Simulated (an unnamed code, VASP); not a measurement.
# In2GaP3 at 4 levels of theory: results, times and hardware

The system is a crystal of composition In2GaP3. A run at the HSE06 level (6 atoms, 6×6×2 k mesh) finished in 1.8 min in the unnamed code, on 4 threads of an Arm Neoverse V2.

Cell: 6 atoms, space group P3m1, edges of 4.071, 4.071 and 10.000 Å, angles of 90°, 90° and 120°, 23.92 Å³ per atom. Single points with forces and stress, computed with the unnamed code. Settings: a 6×6×2 k mesh; no spin polarisation.
- PBE (plane waves to 420 eV with PAW; also fields on a grid): 2.4 s on 4 threads of an Arm Neoverse V2; gap 0.56 eV, pressure 1.9 GPa, largest force 0.062 eV/Å
- r²SCAN (plane waves to 500 eV with PAW): 8.5 s on 2 threads of an Arm Neoverse V1; gap 0.95 eV, pressure 0.0 GPa, largest force 0.004 eV/Å
- HSE06 (plane waves to 420 eV with PAW; also bands on a path and fields on a grid): 1.8 min on 4 threads of an Arm Neoverse V2; gap 1.35 eV, pressure 0.0 GPa, largest force 0.073 eV/Å
- PBE0 (plane waves to 420 eV with PAW; also bands on a path): 1.9 min on 4 threads of an Arm Neoverse V2; gap 1.96 eV, pressure −0.2 GPa, largest force 0.074 eV/Å

No ratio to PBE is drawn for r²SCAN, HSE06 or PBE0, since the runs differ in hardware or settings. The gap is 0.79 eV wider with HSE06 than with PBE.

Starting cell: 6 atoms, space group P3m1, edges of 4.107, 4.107 and 10.091 Å, angles of 90°, 90° and 120°, 24.57 Å³ per atom. Relaxation of cell and atoms, computed with VASP 6.6.1. Settings: plane waves to 600 eV with PAW (Ga_d, In_d, P); a 6×6×2 k mesh; no spin polarisation; r²SCAN. Result: relaxed volume 23.89 Å³/atom, gap 0.95 eV.

The HSE06 run was launched with `dft run input.yaml --threads 4 --pin off --max-ram 6451MiB --backend cpu --events-out ev --progress --plain --runs-dir out`.

Times are wall-clock times, each measured once on a shared host, where other jobs can slow it. The unnamed code was a development build of December 2026, and later builds may differ in speed. Gaps are read on the k mesh, which can miss the band edges. The results hold for the settings shown, and need not be converged.
